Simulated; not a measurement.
# What r²SCAN and CCSD(T) cost for C3H10FNSi

C3H10FNSi (SMILES CC(C)N[SiH2]F) has 16 atoms, and is taken here as neutral and with spin multiplicity 1. A run at the CCSD(T)/def2-SVP level (138 basis functions) took 19 s, on 4 threads of an Arm Neoverse V2.

Neighbour distances include: Si–F 1.63 Å, Si–N 1.71 Å, C–N 1.46 Å, C–C 1.52 to 1.53 Å. Single points, computed with an electronic-structure code. Hardware for each run: 4 threads of an Arm Neoverse V2.
- MP2 (def2-TZVPP, 337 functions; 10 frozen orbitals): 6.3 s; energy −563.58627 hartree, correlation energy −1.11581 hartree
- CCSD(T) (def2-SVP, 138 functions; 10 frozen orbitals): 19 s; energy −563.01900 hartree, correlation energy −0.97946 hartree

No ratio is drawn from the two times, since the runs differ in settings.

Another geometry was used too. Neighbour distances include: Si–F 1.61 Å, Si–N 1.71 Å, C–N 1.45 Å, C–C 1.52 to 1.53 Å. Single point, run with an electronic-structure code. Settings: def2-SVP (138 functions); no search from other starts. r²SCAN-D4 took 1.4 s on 4 threads of an Arm Neoverse V2. Result: energy −564.02604 hartree.

The CCSD(T)/def2-SVP run was launched with `dft run input.yaml --threads 4 --pin off --max-ram 7830MiB --events-out events.jsonl --progress --plain --runs-dir runs`.

Each time is the wall time of a single run on a shared host, where other jobs can slow it. The program was a development build of December 2026, and later builds may differ in speed. Unless noted, its times include a search for a lower state from other starts. The results hold for the settings shown, and need not be converged.
